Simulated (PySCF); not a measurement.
How long does PBE0 take for C7H14P?

C7H14P (SMILES C1C[PH+]2CCC1CC2) has 22 atoms, and is taken here with a charge of +1 and with spin multiplicity 1. An NMR calculation at the PBE0/pcSseg-1 level (213 basis functions) finished in 40 s in PySCF, on 1 thread of an Arm Neoverse V2. Every run below took under a minute.

Neighbour distances: C–P 1.80 Å, C–C 1.54 to 1.55 Å, P–H 1.41 Å, C–H 1.10 Å. NMR calculations, computed with PySCF 2.14.0 (with in-house routines). Settings: pcSseg-1 (213 functions); density fitting. Each one ran with 1 thread of an Arm Neoverse V2.

Method  Mean C shielding (ppm)  Mean H shielding (ppm)  HOMO–LUMO gap (eV)  Wall time  Notes
KT3     160.5                   28.78                   7.15                52 s
PBE0    164.8                   28.85                   9.41                40 s       continuum solvent, methanol

No ratio is drawn from the two times, since the runs differ in settings.

Times are wall-clock times, each measured once on a shared host, where other jobs can slow it. Results belong to these settings; their convergence is not shown here.
